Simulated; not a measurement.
# LaPtSn at 2 levels of theory: results, times and hardware

The system is a crystal of composition LaPtSn. A relaxation of cell and atoms at the r²SCAN level (12 atoms, 4×7×4 k mesh) finished in 89 s, on 4 threads of an AMD EPYC 9R45 (Zen 5).

Starting cell: 12 atoms, space group Pnma, edges of 7.559, 4.660 and 8.050 Å, angles of 90°, 23.63 Å³ per atom. Relaxations of cell and atoms, computed with an electronic-structure code. Settings: no spin polarisation.

| Method | Basis | k mesh | Relaxed volume (Å³/atom) | Gap (eV) | Wall time | Hardware |
| --- | --- | --- | --- | --- | --- | --- |
| PBE | PAW, 420 eV | 2×4×2 | 24.47 | none | 74 s | 1 thread, Intel Xeon 6975P-C (Granite Rapids) |
| r²SCAN | PAW (an earlier set), 500 eV | 4×7×4 | 24.17 | none | 89 s | 4 threads, AMD EPYC 9R45 (Zen 5) |

No cost ratio is given, since the runs differ in hardware and settings.

The r²SCAN run was launched with `dft run input.yaml --threads 4 --pin off --max-ram 10240MiB --backend cpu --events-out ev --progress --plain --runs-dir out`.

Times are wall-clock times, each measured once on a shared host, where other jobs can slow it. The times of the program are those of a development build of December 2026. Results belong to these settings; their convergence is not shown here.
